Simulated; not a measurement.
C5H7NO: results and run times by method

C5H7NO (SMILES C#CC1(N)COC1) has 14 atoms, and is taken here as neutral and with spin multiplicity 1. A run at the CCSD(T)/def2-SVP level (133 basis functions) took 31 s, on 2 threads of an Intel Xeon at 2.7 GHz.

Neighbour distances include: C–O 1.43 Å, C–N 1.46 Å, C–C 1.22 to 1.55 Å, N–H 1.02 Å. Single points, run with an electronic-structure code. Each run used 2 threads of an Intel Xeon at 2.7 GHz.

Method   Basis                       Energy (hartree)  Correlation energy (hartree)  Wall time  Notes
MP2      def2-TZVPP (315 functions)  −323.97550        −1.24441                      14 s       7 frozen orbitals
CCSD(T)  def2-SVP (133 functions)    −323.45921        −1.09894                      31 s       7 frozen orbitals

No ratio is drawn from the two times, since the runs differ in settings.

Another geometry was used too. Neighbour distances include: C–O 1.43 Å, C–N 1.45 Å, C–C 1.20 to 1.54 Å, N–H 1.01 Å. Single point, computed with an electronic-structure code. Settings: def2-SVP (133 functions); no search from other starts. r²SCAN-D4 took 2.4 s on 2 threads of an Intel Xeon at 2.7 GHz. Result: energy −324.16344 hartree, HOMO–LUMO gap 6.03 eV.

The CCSD(T)/def2-SVP run was launched with:
    dft run input.yaml --threads 2 --pin off --max-ram 5220MiB --events-out events.jsonl --progress --plain --runs-dir runs

Times are wall-clock times, each measured once on a host shared with other jobs, which makes it rough. The program was a development build of December 2026, and later builds may differ in speed. Unless noted, its times include a search for a lower state from other starts. Results belong to these settings; their convergence is not shown here.
